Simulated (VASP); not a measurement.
# The cost of calculations on RbSiH4

The system is a crystal of composition RbSiH4. A run at the r²SCAN level (6 atoms, 8×8×8 k mesh) needed 4.0 min in VASP, with 1 MPI rank on an AMD EPYC (Zen 5).

Cell: 6 atoms, space group C222, edges of 3.806, 3.806 and 4.007 Å, angles of 90°, 90° and 87.5°, 9.66 Å³ per atom. Single point with forces, stress and fields on a grid, run with VASP 6.6.1. Settings: plane waves to 550 eV with PAW (H, Rb_sv, Si); an 8×8×8 k mesh; no spin polarisation. r²SCAN took 4.0 min with 1 MPI rank on an AMD EPYC (Zen 5). Result: no gap, pressure 68.9 GPa, largest force 12.904 eV/Å.

The forces show that the atoms are well away from equilibrium. The time of r²SCAN includes a first step with PBE, which took 61 s.

Another cell: 6 atoms, space group C222, edges of 3.914, 3.914 and 4.120 Å, angles of 90°, 90° and 87.5°, 10.51 Å³ per atom. Single point with forces, stress and fields on a grid, run with VASP 6.6.1. Settings: plane waves to 520 eV with PAW (H, Rb_sv, Si); an 8×8×8 k mesh; no spin polarisation. PBE took 69 s with 1 MPI rank on an AMD EPYC 7R13 (Zen 3). Result: no gap, pressure 54.9 GPa, largest force 11.086 eV/Å.

The forces show that the atoms are well away from equilibrium.

Each step of the r²SCAN run was launched with `mpirun -np 1 vasp_std > vasp.out`.

Each time is the wall time of a single run on a shared host, where other jobs can slow it. The results hold for the settings shown, and need not be converged.
